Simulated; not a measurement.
# C3H8AlNSi: results and run times by method

C3H8AlNSi has 14 atoms, and is taken here as neutral and with spin multiplicity 1. A run at the r²SCAN-D4/def2-SVP level (132 basis functions) took 8.1 s, on 2 threads of an Intel Xeon at 2.5 GHz (Skylake/Cascade Lake). Every run below took under ten seconds.

Neighbour distances include: Si–C 1.92 Å, Al–C 1.98 to 2.42 Å, C–N 1.15 Å, C–C 1.42 Å. Single points, run with an electronic-structure code. Hardware for each run: 2 threads of an Intel Xeon at 2.5 GHz (Skylake/Cascade Lake).

| Method | Basis | Energy (hartree) | HOMO–LUMO gap (eV) | Wall time | Notes |
| --- | --- | --- | --- | --- | --- |
| r²SCAN-D4 | def2-SVP (132 functions) | −705.33200 | 5.25 | 8.1 s | no search from other starts |
| HF | STO-3G (46 functions) | −695.24234 | – | 1.9 s |  |

No ratio is drawn from the two times, since the runs differ in settings.

The r²SCAN-D4/def2-SVP run was launched with `dft run input.yaml --threads 2 --pin off --max-ram 5220MiB --events-out events.jsonl --progress --plain --runs-dir runs`.

Times are wall-clock times, each measured once on a host shared with other jobs, which makes it rough. The times of the program are those of a development build of December 2026. Unless noted, its times include a search for a lower state from other starts. Results belong to these settings; their convergence is not shown here.
